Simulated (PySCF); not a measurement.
# The cost of calculations on C4H6ClGeN

C4H6ClGeN (SMILES N#CC1C[CH]1[GeH2][Cl]) has 13 atoms, and is taken here as neutral and with spin multiplicity 1. An NMR calculation at the PBE0/pcSseg-1 level (180 basis functions) finished in 37 s in PySCF, on 1 thread of an AMD EPYC. Every run below took under a minute.

Neighbour distances include: Ge–Cl 2.10 Å, Ge–C 1.98 Å, C–N 1.15 Å, C–C 1.42 to 1.52 Å. NMR calculation, computed with PySCF 2.14.0 (with in-house routines). Settings: pcSseg-1 (180 functions); density fitting. PBE0 took 37 s on 1 thread of an AMD EPYC. Result: mean C shielding 147.8 ppm, mean H shielding 29.04 ppm, HOMO–LUMO gap 8.53 eV.

Another geometry was used too. Neighbour distances include: Ge–Cl 2.09 Å, Ge–C 1.98 Å, C–N 1.15 Å, C–C 1.42 to 1.52 Å. NMR calculation with field gradients, run with PySCF 2.14.0 (with in-house routines). Settings: STO-3G (58 functions); density fitting; continuum solvent, chloroform. OPBE took 7.3 s on 1 thread of an Arm Neoverse V1. Result: mean C shielding 199.2 ppm, mean H shielding 30.76 ppm, HOMO–LUMO gap 6.57 eV.

Times are wall-clock times, each measured once on a shared host, where other jobs can slow it. Results belong to these settings; their convergence is not shown here.
